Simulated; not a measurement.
# What PBE and CCSD(T) cost for C2H4BF

C2H4BF has 8 atoms, and is taken here as neutral and with spin multiplicity 1. A run at the CCSD(T)/def2-TZVPP level (180 basis functions) took 44 s, on 2 threads of an Arm Neoverse V1.

Neighbour distances include: C–C 1.21 Å, B–C 1.52 Å, F–H 0.93 Å, C–H 1.07 Å. No bond of normal length joins C2H3B and HF, which come within 2.24 Å. Single points, run with an electronic-structure code. Settings: def2-TZVPP (180 functions). Each one ran with 2 threads of an Arm Neoverse V1.

| Method | Energy (hartree) | Correlation energy (hartree) | HOMO–LUMO gap (eV) | Wall time | Notes |
| --- | --- | --- | --- | --- | --- |
| PBE-D4 | −203.06436 | – | – | 1.6 s |  |
| r²SCAN-D4 | −203.19892 | – | – | 3.4 s |  |
| B3LYP-D4 | −203.32954 | – | – | 2.2 s |  |
| PBE0-D4 | −203.07603 | – | 6.34 | 2.2 s |  |
| ωB97M-V | −203.23247 | – | – | 7.0 s |  |
| CCSD(T) | −202.91997 | −0.72788 | – | 44 s | 4 frozen orbitals |

At the same numerical settings on the same kind of machine, r²SCAN-D4 took about 2.2 times as long as PBE-D4, ωB97M-V about 4.5 times and CCSD(T) about 28 times.

The CCSD(T) run was launched with `dft run in.yaml --threads 2 --pin off --events-out ev --progress --plain --max-ram 4352MiB`.

Times are wall-clock times, each measured once on a host shared with other jobs, which makes it rough. The program was a development build of December 2026, and later builds may differ in speed. Unless noted, its times include a search for a lower state from other starts. Results belong to these settings; their convergence is not shown here.
